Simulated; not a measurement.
# ZrH3O3F: results and run times by method

ZrH3O3F has 8 atoms, and is taken here as neutral and with spin multiplicity 1. A run at the r²SCAN-D4/def2-SVP level (102 basis functions) needed 2.3 s, on 2 threads of an Arm Neoverse V2. Every run below took under ten seconds.

Neighbour distances include: Zr–F 1.89 Å, Zr–O 1.89 to 2.22 Å, O–O 1.45 Å, Zr–H 1.77 to 2.48 Å. Single points, computed with an electronic-structure code. Hardware for each run: 2 threads of an Arm Neoverse V2.
- r²SCAN-D4 (def2-SVP, 102 functions; no search from other starts; core potential): 2.3 s; energy −374.07259 hartree, HOMO–LUMO gap 4.82 eV
- HF (STO-3G, 50 functions): 0.36 s; energy −3824.72933 hartree

No cost ratio is given, since the runs differ in settings.

The r²SCAN-D4/def2-SVP run was launched with `dft run input.yaml --threads 2 --pin off --max-ram 5220MiB --events-out events.jsonl --progress --plain --runs-dir runs`.

Each time is the wall time of a single run on a shared host, where other jobs can slow it. The program was a development build of December 2026, and later builds may differ in speed. Unless noted, its times include a search for a lower state from other starts. Results belong to these settings; their convergence is not shown here.
